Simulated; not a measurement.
# Timings for C5H10O3: PBE, CCSD(T) and more

C5H10O3 has 18 atoms, and is taken here as neutral and with spin multiplicity 1. A run at the CCSD(T)/def2-TZVPP level took 7.1 min, on 8 threads of an Intel Xeon 6975P-C (Granite Rapids). Every run below took under ten minutes.

Neighbour distances: C–O 1.20 to 1.44 Å, C–C 1.52 Å, C–H 1.10 Å. Single points, run with an electronic-structure code. Settings: def2-TZVPP.

| Method | Energy (hartree) | Dipole (D) | Wall time | Hardware | Notes |
| --- | --- | --- | --- | --- | --- |
| LDA | −418.97522 | 3.64 | 1.1 s | 8 threads, AMD EPYC 9R45 (Zen 5) | also forces |
| PBE-D4 | −421.92086 | 3.56 | 1.4 s | 8 threads, AMD EPYC 9R45 (Zen 5) | also forces |
| B97M-V | −422.34776 | 3.61 | 4.3 s | 8 threads, AMD EPYC 9R45 (Zen 5) | also forces |
| r²SCAN-D4 | −422.18560 | 3.67 | 2.2 s | 8 threads, AMD EPYC 9R45 (Zen 5) | also forces |
| B3LYP-D4 | −422.43846 | 3.69 | 2.7 s | 8 threads, AMD EPYC 9R45 (Zen 5) | also forces |
| PBE0-D4 | −421.94236 | 3.69 | 2.7 s | 8 threads, AMD EPYC 9R45 (Zen 5) | also forces |
| ωB97M-V | −422.24627 | 3.70 | 5.2 s | 8 threads, AMD EPYC 9R45 (Zen 5) | also forces |
| PBE-QIDH | −421.87097 | – | 3.8 s | 8 threads, AMD EPYC 9R45 (Zen 5) |  |
| MP2 | −421.48337 | – | 2.8 s | 8 threads, AMD EPYC 9R45 (Zen 5) |  |
| CCSD(T) | −421.59469 | – | 7.1 min | 8 threads, Intel Xeon 6975P-C (Granite Rapids) |  |

On like hardware and at like settings, r²SCAN-D4 took about 1.5 times as long as PBE-D4, and ωB97M-V about 3.7 times. No ratio to PBE-D4 is drawn for PBE-QIDH, MP2 or CCSD(T), since the runs differ in hardware or settings.

The CCSD(T) run was launched with `dft run input.yaml --threads 8 --pin off --max-ram 18432MiB --backend cpu --events-out ev --progress --plain --runs-dir out`.

Times are wall-clock times, each measured once on a shared host, where other jobs can slow it. The times of the program are those of a development build of December 2026. Unless noted, its times include a search for a lower state from other starts. Results belong to these settings; their convergence is not shown here.
